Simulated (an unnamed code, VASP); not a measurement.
# The cost of calculations on CsAuBr2

The system is a crystal of composition CsAuBr2. A relaxation of cell and atoms at the r²SCAN+rVV10 level (8 atoms, 6×6×2 k mesh) needed 87 min in VASP, with 1 MPI rank on an Intel Xeon.

Starting cell: 8 atoms, space group P6_3/mmc, edges of 4.463, 4.463 and 14.547 Å, angles of 90°, 90° and 120°, 31.36 Å³ per atom. Relaxation of cell and atoms, computed with VASP 6.6.1. Settings: plane waves to 550 eV with PAW (Au, Br, Cs_sv); a 6×6×2 k mesh; no spin polarisation. r²SCAN+rVV10 took 87 min with 1 MPI rank on an Intel Xeon. Result: relaxed volume 32.42 Å³/atom, gap 1.31 eV.

The time of r²SCAN+rVV10 includes a first relaxation with PBE, which took 8.2 min.

Starting cell: 8 atoms, space group P6_3/mmc, edges of 4.475, 4.475 and 17.348 Å, angles of 90°, 90° and 120°, 37.61 Å³ per atom. Relaxation of cell and atoms, run with the unnamed code. Settings: plane waves to 420 eV with PAW; a 6×6×2 k mesh; no spin polarisation. PBEsol result: relaxed volume 31.36 Å³/atom, gap 0.88 eV.

Each step of the r²SCAN+rVV10 run was launched with `mpirun -np 1 vasp_std > vasp.out`.

Each time is the wall time of a single run on a host shared with other jobs, which makes it rough. The unnamed code was a development build of December 2026. Gaps are read on the k mesh, which can miss the band edges. Results belong to these settings; their convergence is not shown here.
